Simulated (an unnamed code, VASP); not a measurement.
# What PBE and HSE06 cost for Si10

The system is a slab of composition Si10. A run at the HSE06 level (10 atoms, 6×6×1 k mesh) took 16 min in VASP, with 1 MPI rank on an AMD EPYC (Zen 5).

Cell: 10 atoms, edges of 3.868, 3.868 and 27.422 Å, angles of 90°, 90° and 120°. Single points with forces and stress, run with VASP 6.6.1. Settings: plane waves to 400 eV with PAW (Si); no spin polarisation. Hardware for each run: 1 MPI rank on an AMD EPYC (Zen 5).

| Method | k mesh | Gap (eV) | Largest force (eV/Å) | Wall time | Notes |
| --- | --- | --- | --- | --- | --- |
| PBE | 12×12×1 | none | 0.022 | 3.7 min |  |
| HSE06 | 6×6×1 | none | 0.174 | 16 min | PRECFOCK = Fast |

No ratio is drawn from the two times, since the runs differ in settings. The time of HSE06 includes a first step with PBE, which took 81 s.

Another structure of this composition, at the start: 10 atoms, edges of 3.844, 3.844 and 26.230 Å, angles of 90°. Relaxation of the atoms, run with the unnamed code. Further output: fields on a grid. Settings: plane waves to 500 eV with PAW; an 8×8×1 k mesh; no spin polarisation; r²SCAN+rVV10. Result: no gap.

Each step of the HSE06 run was launched with `mpirun -np 1 vasp_std > vasp.out`.

Each time is the wall time of a single run on a host shared with other jobs, which makes it rough. The results hold for the settings shown, and need not be converged.
